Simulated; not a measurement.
# How long does r²SCAN take for VMoTe4?

The system is a crystal of composition VMoTe4. A run at the r²SCAN level (6 atoms, 12×12×2 k mesh) took 16 s, on 4 threads of an AMD EPYC 9R45 (Zen 5), building on an earlier run.

Cell: 6 atoms, space group P-6m2, edges of 3.578, 3.578 and 17.139 Å, angles of 90°, 90° and 120°, 31.66 Å³ per atom. Single points with populations, computed with an electronic-structure code. Settings: spin-polarised. Each one ran with 4 threads of an AMD EPYC 9R45 (Zen 5).
- PBE (plane waves to 420 eV with PAW; 6×6×1 mesh; also forces and stress): 2.9 s; gap 0.19 eV, pressure 0.1 GPa, largest force 0.019 eV/Å, net moment 0.99 μB
- r²SCAN (plane waves to 500 eV with PAW; 12×12×2 mesh; started from an earlier run; also analysis of states): 16 s; gap 0.22 eV, net moment 1.00 μB

No ratio is drawn from the two times, since the runs differ in settings.

The r²SCAN run was launched with `dft run input.yaml --threads 4 --pin off --max-ram 8192MiB --backend cpu --events-out ev --progress --plain --runs-dir out`.

Each time is the wall time of a single run on a shared host, where other jobs can slow it. The program was a development build of December 2026, and later builds may differ in speed. With spin, its times can include a search for a lower state. Gaps are read on the k mesh, which can miss the band edges. Some runs may not have reached the lowest state. Results belong to these settings; their convergence is not shown here.
